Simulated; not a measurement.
# The cost of calculations on CH4BFSSi

CH4BFSSi (SMILES FB1SC1[SiH3]) has 9 atoms, and is taken here as neutral and with spin multiplicity 1. A run at the CCSD(T)/def2-TZVPP level (233 basis functions) took 81 s, on 4 threads of an Arm Neoverse V2. Every run below took under five minutes.

Neighbour distances include: C–S 1.92 Å, B–S 1.75 Å, Si–C 1.87 Å, B–F 1.31 Å. Single points, run with an electronic-structure code. Each run used 4 threads of an Arm Neoverse V2.

| Method | Basis | Energy (hartree) | Correlation energy (hartree) | HOMO–LUMO gap (eV) | Dipole (D) | Wall time | Notes |
| --- | --- | --- | --- | --- | --- | --- | --- |
| PBE-D4 | def2-TZVPP (233 functions) | −852.52617 | – | 4.64 | 0.98 | 2.0 s | also forces |
| r²SCAN-D4 | def2-TZVPP (233 functions) | −852.89760 | – | 5.11 | 1.08 | 4.4 s | also forces |
| PBE0-D4 | def2-TZVPP (233 functions) | −852.59612 | – | 6.77 | – | 2.5 s |  |
| ωB97M-V | def2-TZVPP (233 functions) | −852.93111 | – | 10.82 | 1.04 | 9.0 s | also forces |
| ωB97X-V | def2-TZVPP (233 functions) | −852.87192 | – | 11.21 | – | 6.5 s |  |
| B2PLYP | def2-TZVPP (233 functions) | −852.66770 | – | – | – | 4.3 s | 13 frozen orbitals |
| MP2 | def2-QZVPP (431 functions) | −851.81897 | −0.86775 | – | – | 15 s | 13 frozen orbitals |
| CCSD(T) | def2-TZVPP (233 functions) | −851.80374 | −0.87972 | – | – | 81 s | 13 frozen orbitals |

At the same numerical settings on the same kind of machine, r²SCAN-D4/def2-TZVPP took about 2.2 times as long as PBE-D4/def2-TZVPP, and ωB97M-V/def2-TZVPP about 4.5 times. No ratio to PBE-D4/def2-TZVPP is drawn for the other higher levels, since the runs differ in settings.

The CCSD(T)/def2-TZVPP run was launched with `dft run in.yaml --threads 4 --pin off --events-out ev --progress --plain --max-ram 10444MiB`.

Times are wall-clock times, each measured once on a host shared with other jobs, which makes it rough. The program was a development build of December 2026, and later builds may differ in speed. Unless noted, its times include a search for a lower state from other starts. Results belong to these settings; their convergence is not shown here.
